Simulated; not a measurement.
# The cost of calculations on B2H4O

B2H4O (SMILES BOB) has 7 atoms, and is taken here as neutral and with spin multiplicity 3, which need not be its ground state. A run at the PBE-QIDH/cc-pVDZ level (62 basis functions) needed 7.5 s, on 4 threads of an Intel Xeon Platinum 8259CL (Cascade Lake).

Neighbour distances: B–O 1.34 to 1.38 Å, B–H 1.12 to 1.28 Å. The geometry need not be a minimum. Single point with forces, computed with an electronic-structure code. Settings: 6-31G* (50 functions); unrestricted. PBE0-D3(BJ)-ATM took 1.2 s on 4 threads of an Intel Xeon Platinum 8259CL (Cascade Lake). Result: energy −127.01357 hartree, dipole 0.93 D.

Another geometry was used too. Neighbour distances: B–O 1.29 to 1.43 Å, B–H 1.13 to 1.38 Å. The geometry need not be a minimum. Single point with forces, run with an electronic-structure code. Settings: cc-pVDZ (62 functions); unrestricted. PBE-QIDH (3 frozen orbitals) took 7.5 s on 4 threads of an Intel Xeon Platinum 8259CL (Cascade Lake). Result: energy −126.95356 hartree.

The PBE-QIDH/cc-pVDZ run was launched with `dft run in.yaml --threads 4 --pin off --events-out ev --progress --plain --max-ram 10444MiB`.

Times are wall-clock times, each measured once on a host shared with other jobs, which makes it rough. The times of the program are those of a development build of December 2026. Unless noted, its times include a search for a lower state from other starts. Results belong to these settings; their convergence is not shown here.
